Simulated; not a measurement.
# The cost of calculations on LiSiNH2Te

LiSiNH2Te has 6 atoms, and is taken here as neutral and with spin multiplicity 1. A run at the r²SCAN-D4/def2-SVP level (77 basis functions) took 2.8 s, on 1 thread of an Arm Neoverse V2. Every run below took under ten seconds.

Neighbour distances include: Si–Te 2.50 Å, N–Te 2.16 Å, Li–Te 2.67 Å, Si–N 1.69 Å. Single points, computed with an electronic-structure code. Hardware for each run: 1 thread of an Arm Neoverse V2.

| Method | Basis | Energy (hartree) | Wall time | Notes |
| --- | --- | --- | --- | --- |
| r²SCAN-D4 | def2-SVP (77 functions) | −620.81543 | 2.8 s | no search from other starts; core potential |
| HF | STO-3G (48 functions) | −6894.95300 | 0.48 s |  |

No cost ratio is given, since the runs differ in settings.

The r²SCAN-D4/def2-SVP run was launched with `dft run input.yaml --threads 1 --pin off --max-ram 2610MiB --events-out events.jsonl --progress --plain --runs-dir runs`.

Each time is the wall time of a single run on a shared host, where other jobs can slow it. The program was a development build of December 2026, and later builds may differ in speed. Unless noted, its times include a search for a lower state from other starts. Results belong to these settings; their convergence is not shown here.
